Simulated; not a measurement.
# Timings for TiCu: PBE and r²SCAN

The system is a crystal of composition TiCu. A relaxation of cell and atoms at the r²SCAN level (4 atoms, 14×14×8 k mesh) took 3.4 min, on 1 thread of an Arm Neoverse V2. Every run below took under five minutes.

Starting cell: 4 atoms, space group P4/nmm, edges of 3.120, 3.120 and 5.933 Å, angles of 90°, 14.44 Å³ per atom. Relaxations of cell and atoms, run with an electronic-structure code. Settings: a 14×14×8 k mesh; no spin polarisation. Each run used 1 thread of an Arm Neoverse V2.
- PBE (plane waves to 420 eV with PAW): 72 s; relaxed volume 14.44 Å³/atom, no gap
- r²SCAN (plane waves to 500 eV with PAW): 3.4 min; relaxed volume 14.10 Å³/atom, no gap

No cost ratio is given, since the runs differ in settings.

The r²SCAN run was launched with `dft run input.yaml --threads 1 --pin off --max-ram 2560MiB --backend cpu --events-out ev --progress --plain --runs-dir out`.

Each time is the wall time of a single run on a shared host, where other jobs can slow it. The program was a development build of December 2026, and later builds may differ in speed. The results hold for the settings shown, and need not be converged.
